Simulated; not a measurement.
# The cost of calculations on Ta2MoRu

The system is a crystal of composition Ta2MoRu. A relaxation of cell and atoms at the r²SCAN level (4 atoms, 12×12×12 k mesh) took 93 s, on 1 thread of an AMD EPYC 7R43 (Zen 3). Every run below took under five minutes.

Starting cell: 4 atoms, space group Fm-3m, edges of 4.506 Å, angles of 60°, 16.17 Å³ per atom. Relaxations of cell and atoms, run with an electronic-structure code. Settings: a 12×12×12 k mesh; no spin polarisation.

| Method | Basis | Relaxed volume (Å³/atom) | Gap (eV) | Wall time | Hardware |
| --- | --- | --- | --- | --- | --- |
| PBE | PAW, 420 eV | 16.34 | none | 42 s | 1 thread, Arm Neoverse V1 |
| r²SCAN | PAW, 500 eV | 16.11 | none | 93 s | 1 thread, AMD EPYC 7R43 (Zen 3) |

No cost ratio is given, since the runs differ in hardware and settings.

The r²SCAN run was launched with `dft run input.yaml --threads 1 --pin off --max-ram 2560MiB --backend cpu --events-out ev --progress --plain --runs-dir out`.

Times are wall-clock times, each measured once on a shared host, where other jobs can slow it. The program was a development build of December 2026, and later builds may differ in speed. The results hold for the settings shown, and need not be converged.
